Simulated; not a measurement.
# C2H7Al2: results and run times by method

C2H7Al2 (SMILES C[CH2][AlH][AlH+]) has 11 atoms, and is taken here with a charge of +1 and with spin multiplicity 1. A run at the r²SCAN-D4/def2-SVP level (99 basis functions) needed 1.4 s, on 2 threads of an Arm Neoverse V2. Every run below took under ten seconds.

Neighbour distances include: Al–Al 2.58 Å, Al–C 1.98 Å, C–C 1.55 Å, Al–H 1.57 to 1.58 Å. Single points, computed with an electronic-structure code. Each one ran with 2 threads of an Arm Neoverse V2.

| Method | Basis | Energy (hartree) | Wall time | Notes |
| --- | --- | --- | --- | --- |
| r²SCAN-D4 | def2-SVP (99 functions) | −564.64801 | 1.4 s | no search from other starts |
| HF | STO-3G (35 functions) | −556.75401 | 0.10 s |  |

No ratio is drawn from the two times, since the runs differ in settings.

The r²SCAN-D4/def2-SVP run was launched with `dft run input.yaml --threads 2 --pin off --max-ram 4350MiB --events-out events.jsonl --progress --plain --runs-dir runs`.

Each time is the wall time of a single run on a host shared with other jobs, which makes it rough. The program was a development build of December 2026, and later builds may differ in speed. Unless noted, its times include a search for a lower state from other starts. Results belong to these settings; their convergence is not shown here.
